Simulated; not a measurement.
# The cost of calculations on C2HLiSn

C2HLiSn has 5 atoms, and is taken here as neutral and with spin multiplicity 1. A run at the CCSD(T)/def2-TZVPP level (145 basis functions) needed 96 s, on 1 thread of an Intel Xeon at 2.5 GHz (Skylake/Cascade Lake). Every run below took under five minutes.

Neighbour distances include: Sn–C 2.08 Å, Li–Sn 2.94 Å, C–C 1.29 Å, Li–C 2.04 to 2.07 Å. Single point, run with an electronic-structure code. Settings: def2-TZVPP (145 functions); core potential. CCSD(T) (6 frozen orbitals) took 96 s on 1 thread of an Intel Xeon at 2.5 GHz (Skylake/Cascade Lake). Result: energy −297.76004 hartree, correlation energy −0.68846 hartree.

Another geometry was used too. Neighbour distances include: Sn–C 2.22 Å, Li–Sn 2.82 Å, C–C 1.25 Å, Li–C 2.04 to 2.31 Å. Single point, computed with an electronic-structure code. Settings: def2-TZVPD (156 functions); core potential. PBE0 took 11 s on 1 thread of an Intel Xeon at 2.5 GHz (Skylake/Cascade Lake). Result: energy −298.47855 hartree.

The CCSD(T)/def2-TZVPP run was launched with `dft run input.yaml --threads 1 --pin off --max-ram 2610MiB --events-out events.jsonl --progress --plain --runs-dir runs`.

Each time is the wall time of a single run on a host shared with other jobs, which makes it rough. The program was a development build of December 2026, and later builds may differ in speed. Unless noted, its times include a search for a lower state from other starts. Results belong to these settings; their convergence is not shown here.
